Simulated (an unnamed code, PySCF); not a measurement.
# How long does CCSD(T) take for C9H8?

C9H8 (SMILES C1=Cc2ccccc2C1) has 17 atoms, and is taken here as neutral and with spin multiplicity 1. A run at the CCSD(T)/def2-TZVPP level (391 basis functions) needed 31 s in the unnamed code, on one NVIDIA H100 GPU and 2 threads of an AMD EPYC 7R13 (Zen 3).

Neighbour distances: C–C 1.34 to 1.50 Å, C–H 1.08 to 1.10 Å. Single points, run with the unnamed code. Each run used one NVIDIA H100 GPU and 2 threads of an AMD EPYC 7R13 (Zen 3).

| Method | Basis | Energy (hartree) | Correlation energy (hartree) | HOMO–LUMO gap (eV) | Dipole (D) | Wall time | Notes |
| --- | --- | --- | --- | --- | --- | --- | --- |
| BLYP-D4 | def2-TZVPP (391 functions) | −347.77064 | – | 3.82 | – | 7.5 s |  |
| revPBE-D4 | def2-TZVPP (391 functions) | −347.85026 | – | 3.86 | – | 7.5 s |  |
| B97M-V | def2-TZVPP (391 functions) | −347.91367 | – | 4.17 | – | 7.0 s |  |
| r²SCAN-D4 | def2-TZVPP (391 functions) | −347.68743 | – | 4.14 | 0.78 | 10 s | also forces |
| HSE06-D4 | def2-TZVPP (391 functions) | −347.46316 | – | 4.88 | – | 8.0 s |  |
| PBE0-D4 | def2-TZVPP (391 functions) | −347.48416 | – | 5.64 | – | 3.4 s |  |
| r²SCAN0-D4 | def2-TZVPP (391 functions) | −347.65215 | – | 5.81 | – | 4.3 s |  |
| B2PLYP | def2-TZVPP (391 functions) | −347.57531 | – | – | – | 9.0 s | 9 frozen orbitals |
| MP2 | def2-QZVPP (753 functions) | −347.10470 | −1.50641 | – | – | 18 s | 9 frozen orbitals |
| RPA@PBE | def2-TZVPP (391 functions) | −347.75361 | −2.24588 | – | – | 7.5 s | 9 frozen orbitals |
| CCSD(T) | def2-TZVPP (391 functions) | −347.11054 | −1.52647 | – | – | 31 s | 9 frozen orbitals |

No ratio to BLYP-D4/def2-TZVPP is drawn for the higher levels, because of different settings or a GPU on a shared host.

Neighbour distances: C–C 1.34 to 1.50 Å, C–H 1.08 to 1.10 Å. Single points, run with PySCF 2.14.0. Settings: def2-SVP (166 functions). Each run used 1 thread of an Intel Xeon at 2.7 GHz.

| Method | Energy (hartree) | HOMO–LUMO gap (eV) | Dipole (D) | Notes |
| --- | --- | --- | --- | --- |
| ωB97X | −347.41962 | 9.87 | 0.72 |  |
| B2PLYP | −347.12337 | – | – | 9 frozen orbitals |

The CCSD(T)/def2-TZVPP run was launched with `dft run in.yaml --threads 2 --pin off --events-out ev --progress --plain --max-ram 32768MiB --backend cuda --devices 0, --max-vram 18GiB`.

Times are wall-clock times, each measured once on a host shared with other jobs, which makes it rough. Other jobs may have used the GPU too. The times of the unnamed code are those of a development build of December 2026. Unless noted, its times include a search for a lower state from other starts. Results belong to these settings; their convergence is not shown here.
